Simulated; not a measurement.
# Timings for CH4GaN: r²SCAN, CCSD(T) and more

CH4GaN has 7 atoms, and is taken here as neutral and with spin multiplicity 1. A run at the CCSD(T)/def2-TZVP level (134 basis functions) needed 50 s, on 1 thread of an Intel Xeon at 2.5 GHz (Skylake/Cascade Lake). Every run below took under a minute.

Neighbour distances include: Ga–N 2.35 Å, Ga–C 2.09 Å, C–N 1.50 Å, N–H 1.02 Å. Single points, computed with an electronic-structure code. Each run used 1 thread of an Intel Xeon at 2.5 GHz (Skylake/Cascade Lake).

| Method | Basis | Energy (hartree) | Correlation energy (hartree) | HOMO–LUMO gap (eV) | Dipole (D) | Wall time | Notes |
| --- | --- | --- | --- | --- | --- | --- | --- |
| PBE0 | def2-TZVPD (164 functions) | −2019.75784 | – | 4.21 | 2.13 | 13 s | also forces |
| CCSD(T) | def2-TZVP (134 functions) | −2018.52572 | −0.63203 | – | – | 50 s | 11 frozen orbitals |

No cost ratio is given, since the runs differ in settings.

Another geometry was used too. Neighbour distances include: Ga–N 2.28 Å, Ga–C 2.14 Å, C–N 1.52 Å, N–H 1.02 Å. Single point, run with an electronic-structure code. Settings: def2-SVP (80 functions); no search from other starts. r²SCAN-D4 took 3.6 s on 1 thread of an Intel Xeon at 2.5 GHz (Skylake/Cascade Lake). Result: energy −2019.69688 hartree.

The CCSD(T)/def2-TZVP run was launched with `dft run input.yaml --threads 1 --pin off --max-ram 2610MiB --events-out events.jsonl --progress --plain --runs-dir runs`.

Times are wall-clock times, each measured once on a host shared with other jobs, which makes it rough. The program was a development build of December 2026, and later builds may differ in speed. Unless noted, its times include a search for a lower state from other starts. Results belong to these settings; their convergence is not shown here.
